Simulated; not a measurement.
# YAl2Si2: results and run times by method

The system is a crystal of composition YAl2Si2. A run at the PBE0 level (5 atoms, 6×6×4 k mesh) took 49 s, on 4 threads of an Arm Neoverse V1. Every run below took under a minute.

Cell: 5 atoms, space group P-3m1, edges of 4.196, 4.196 and 6.579 Å, angles of 90°, 90° and 120°, 20.06 Å³ per atom. Single points with forces, stress and populations, run with an electronic-structure code. Settings: a 6×6×4 k mesh; no spin polarisation. Each one ran with 4 threads of an Arm Neoverse V1.

| Method | Basis | Gap (eV) | Pressure (GPa) | Largest force (eV/Å) | Wall time | Notes |
| --- | --- | --- | --- | --- | --- | --- |
| PBE | PAW, 420 eV | none | 0.5 | 0.009 | 1.1 s | also fields on a grid |
| PBE0 | PAW, 420 eV | none | −0.6 | 0.119 | 49 s | also DOS |
| r²SCANh | PAW, 500 eV | none | −0.3 | 0.175 | 57 s | also DOS |

No ratio to PBE is drawn for PBE0 or r²SCANh, since the runs differ in settings.

The PBE0 run was launched with `dft run input.yaml --threads 4 --pin off --max-ram 8192MiB --backend cpu --events-out ev --progress --plain --runs-dir out`.

Each time is the wall time of a single run on a shared host, where other jobs can slow it. The times of the program are those of a development build of December 2026. The results hold for the settings shown, and need not be converged.
